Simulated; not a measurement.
# CH4BS: results and run times by method

CH4BS has 7 atoms, and is taken here as neutral and with spin multiplicity 2. A run at the CCSD(T)/def2-TZVPP level (160 basis functions) took 78 s, on 2 threads of an Arm Neoverse V2.

Neighbour distances include: C–S 1.64 Å, B–S 1.76 Å, S–H 1.40 Å, C–H 1.08 Å. Single points, computed with an electronic-structure code. Settings: def2-TZVPP (160 functions); unrestricted. Each run used 2 threads of an Arm Neoverse V2.
- PBE-D4: 4.2 s; energy −463.14207 hartree
- r²SCAN-D4: 7.0 s; energy −463.34050 hartree
- B3LYP-D4: 3.6 s; energy −463.43814 hartree
- PBE0-D4: 3.8 s; energy −463.18336 hartree
- ωB97M-V: 12 s; energy −463.33337 hartree
- CCSD(T) (7 frozen orbitals): 78 s; energy −462.76373 hartree, correlation energy −0.49911 hartree

No ratio to PBE-D4 is drawn for the higher levels, because of different settings or searches for a lower state.

The CCSD(T) run was launched with `dft run in.yaml --threads 2 --pin off --events-out ev --progress --plain --max-ram 4352MiB`.

Times are wall-clock times, each measured once on a shared host, where other jobs can slow it. The times of the program are those of a development build of December 2026. Unless noted, its times include a search for a lower state from other starts. The results hold for the settings shown, and need not be converged.
